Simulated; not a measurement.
# HfPbO3: results and run times by method

The system is a periodic cell of composition HfPbO3. A run at the r²SCAN level (40 atoms, 4×2×4 k mesh) finished in 11 min, on 8 threads of an Intel Xeon at 2.5 GHz (Skylake/Cascade Lake).

Cell: 40 atoms, space group Pbam, edges of 5.839, 11.696 and 8.151 Å, angles of 90°, 13.92 Å³ per atom. Single points, run with an electronic-structure code. Settings: a 4×2×4 k mesh; no spin polarisation. Each run used 8 threads of an Intel Xeon at 2.5 GHz (Skylake/Cascade Lake).
- PBEsol (plane waves to 420 eV with PAW; started from an earlier run; also analysis of states): 2.2 min; gap 2.64 eV
- r²SCAN (plane waves to 500 eV with PAW; also forces, stress, bands on a path, DOS, populations and fields on a grid): 11 min; gap 3.18 eV, pressure 1.8 GPa, largest force 0.033 eV/Å

No cost ratio is given, since the runs differ in settings.

The r²SCAN run was launched with `dft run input.yaml --threads 8 --pin off --max-ram 22528MiB --backend cpu --events-out ev --progress --plain --runs-dir out`.

Each time is the wall time of a single run on a host shared with other jobs, which makes it rough. The times of the program are those of a development build of December 2026. Gaps are read on the k mesh, which can miss the band edges. Results belong to these settings; their convergence is not shown here.
